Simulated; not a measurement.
# The cost of calculations on CH6AlNOSi

CH6AlNOSi has 11 atoms, and is taken here as neutral and with spin multiplicity 1. A run at the CCSD(T)/def2-TZVPP level (261 basis functions) finished in 70 s, on 4 threads of an Intel Xeon Platinum 8581C (Emerald Rapids). Every run below took under five minutes.

Neighbour distances include: Al–Si 2.83 Å, Si–O 1.62 Å, Al–N 1.75 Å, Al–C 1.95 Å. Single points, computed with an electronic-structure code. Each run used 4 threads of an Intel Xeon Platinum 8581C (Emerald Rapids).

| Method | Basis | Energy (hartree) | Correlation energy (hartree) | HOMO–LUMO gap (eV) | Dipole (D) | Wall time | Notes |
| --- | --- | --- | --- | --- | --- | --- | --- |
| LDA | def2-TZVPP (261 functions) | −700.11587 | – | 3.92 | – | 1.2 s |  |
| revPBE-D4 | def2-TZVPP (261 functions) | −703.54566 | – | 4.08 | – | 1.6 s |  |
| B97M-V | def2-TZVPP (261 functions) | −703.52740 | – | 4.49 | – | 5.5 s |  |
| r²SCAN-D4 | def2-TZVPP (261 functions) | −703.54699 | – | 4.53 | 1.19 | 3.3 s | also forces |
| HSE06-D4 | def2-TZVPP (261 functions) | −703.24253 | – | 5.21 | – | 2.6 s |  |
| PBE0-D4 | def2-TZVPP (261 functions) | −703.26412 | – | 5.97 | – | 2.5 s |  |
| r²SCANh-D4 | def2-TZVPP (261 functions) | −703.53271 | – | 5.24 | – | 3.5 s |  |
| PBE-QIDH | def2-TZVPP (261 functions) | −703.05877 | – | – | – | 4.4 s | 13 frozen orbitals |
| MP2 | def2-QZVPP (491 functions) | −702.49345 | −0.88182 | – | – | 16 s | 13 frozen orbitals |
| RPA@PBE | def2-TZVPP (261 functions) | −702.87856 | −1.36425 | – | – | 4.4 s | 13 frozen orbitals |
| CCSD(T) | def2-TZVPP (261 functions) | −702.48126 | −0.89444 | – | – | 70 s | 13 frozen orbitals |

With matching settings and hardware, PBE-QIDH/def2-TZVPP took about 3.6 times as long as LDA/def2-TZVPP, RPA@PBE/def2-TZVPP about 3.6 times and CCSD(T)/def2-TZVPP about 58 times. No ratio to LDA/def2-TZVPP is drawn for r²SCAN-D4/def2-TZVPP or MP2/def2-QZVPP, since the runs differ in settings.

The CCSD(T)/def2-TZVPP run was launched with `dft run in.yaml --threads 4 --pin off --events-out ev --progress --plain --max-ram 10444MiB`.

Each time is the wall time of a single run on a host shared with other jobs, which makes it rough. The times of the program are those of a development build of December 2026. Unless noted, its times include a search for a lower state from other starts. Results belong to these settings; their convergence is not shown here.
